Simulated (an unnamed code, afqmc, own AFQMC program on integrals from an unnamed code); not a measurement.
# SiH2O: results and run times by method

SiH2O has 4 atoms, and is taken here as neutral and with spin multiplicity 3, which need not be its ground state. A run at the CCSDT(Q)/cc-pVTZ level (92 basis functions) needed 28 s in the unnamed code, on one NVIDIA H100 GPU and 1 thread of an AMD EPYC 7R13 (Zen 3).

Neighbour distances: Si–H 1.54 Å, O–H 0.96 to 1.20 Å. The geometry need not be a minimum. Single points, run with the unnamed code.

| Method | Basis | Energy (hartree) | Correlation energy (hartree) | Wall time | Hardware | Notes |
| --- | --- | --- | --- | --- | --- | --- |
| PBE | cc-pVTZ (92 functions) | −365.56495 | – | 7.5 s | 1 thread, AMD EPYC 7R13 (Zen 3) | unrestricted |
| r²SCAN | cc-pVTZ (92 functions) | −365.72358 | – | 14 s | 1 thread, AMD EPYC 7R13 (Zen 3) | unrestricted |
| HF | cc-pVTZ (92 functions) | −364.83624 | – | 4.3 s | 1 thread, AMD EPYC 7R13 (Zen 3) | unrestricted |
| B3LYP | cc-pVTZ (92 functions) | −365.81205 | – | 6.5 s | 1 thread, AMD EPYC 7R13 (Zen 3) | unrestricted |
| HSE06 | cc-pVTZ (92 functions) | −365.57335 | – | 9.0 s | 1 thread, AMD EPYC 7R13 (Zen 3) | unrestricted |
| ωB97M-V | cc-pVTZ (92 functions) | −365.73319 | – | 12 s | 1 thread, AMD EPYC 7R13 (Zen 3) | unrestricted |
| B2PLYP | cc-pVTZ (92 functions) | −365.61616 | – | 6.5 s | 1 thread, AMD EPYC 7R13 (Zen 3) | 6 frozen orbitals; unrestricted |
| RPA@PBE | cc-pVTZ (92 functions) | −365.38884 | −0.58482 | 12 s | 1 thread, AMD EPYC 7R13 (Zen 3) | 6 frozen orbitals; unrestricted |
| SC-NEVPT2(4,4) | cc-pVTZ (92 functions) | −365.17150 | – | 18 s | 1 × NVIDIA H100 + 2 threads, AMD EPYC 7R13 (Zen 3) | frozen core; restricted open-shell |
| CCSD(T) | cc-pVTZ (92 functions) | −365.20932 | −0.37307 | 4.5 min | 1 thread, AMD EPYC 7R13 (Zen 3) | 6 frozen orbitals; unrestricted; also forces |
| CCSD(T) | def2-QZVPP (187 functions) | −365.24560 | −0.39709 | 40 s | 1 × NVIDIA H100 + 1 thread, AMD EPYC 7R13 (Zen 3) | 6 frozen orbitals; unrestricted |
| CCSDT(Q) | cc-pVTZ (92 functions) | −365.21145 | −0.37520 | 28 s | 1 × NVIDIA H100 + 1 thread, AMD EPYC 7R13 (Zen 3) | 6 frozen orbitals; unrestricted |

No ratio to PBE/cc-pVTZ is drawn for the higher levels, because of different hardware or settings or searches for a lower state. CCSDT(Q)/cc-pVTZ lies 2.13 millihartree below CCSD(T)/cc-pVTZ. A busy host probably lengthened the run of SC-NEVPT2(4,4)/cc-pVTZ.

The geometry is the same as above. Single point, computed with afqmc (an in-house AFQMC program). Settings: cc-pVTZ (92 functions); unrestricted; 12 correlated electrons; integrals made beforehand. AFQMC/CISD (phaseless, with the CISD trial state; statistical error 0.16 millihartree) result: energy −365.20996 hartree.

The CCSDT(Q)/cc-pVTZ run was launched with `dft run in.yaml --threads 1 --pin off --events-out ev --progress --plain --max-ram 16896MiB --backend cuda --devices 0, --max-vram 18GiB`.

Times are wall-clock times, each measured once on a host shared with other jobs, which makes it rough. Other jobs may have used the GPU too. The unnamed code was a development build of December 2026, and later builds may differ in speed. Unless noted, its times include a search for a lower state from other starts. The results hold for the settings shown, and need not be converged.
